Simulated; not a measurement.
# C4H9AlSi at 2 levels of theory: results, times and hardware

C4H9AlSi has 15 atoms, and is taken here as neutral and with spin multiplicity 1. A run at the CCSD(T)/def2-SVP level (137 basis functions) took 9.9 s, on 2 threads of an Intel Xeon 6975P-C (Granite Rapids). Every run below took under a minute.

Neighbour distances include: Si–C 1.88 Å, Al–C 1.97 to 2.37 Å, C–C 1.29 to 1.37 Å, Si–H 1.51 Å. Single points, computed with an electronic-structure code. Each run used 2 threads of an Intel Xeon 6975P-C (Granite Rapids).

| Method | Basis | Energy (hartree) | Correlation energy (hartree) | Wall time | Notes |
| --- | --- | --- | --- | --- | --- |
| MP2 | def2-TZVPP (334 functions) | −688.44192 | −0.86866 | 10 s | 14 frozen orbitals |
| CCSD(T) | def2-SVP (137 functions) | −688.02312 | −0.81043 | 9.9 s | 14 frozen orbitals |

No cost ratio is given, since the runs differ in settings.

The CCSD(T)/def2-SVP run was launched with `dft run input.yaml --threads 2 --pin off --max-ram 5220MiB --events-out events.jsonl --progress --plain --runs-dir runs`.

Times are wall-clock times, each measured once on a host shared with other jobs, which makes it rough. The program was a development build of December 2026, and later builds may differ in speed. Unless noted, its times include a search for a lower state from other starts. Results belong to these settings; their convergence is not shown here.
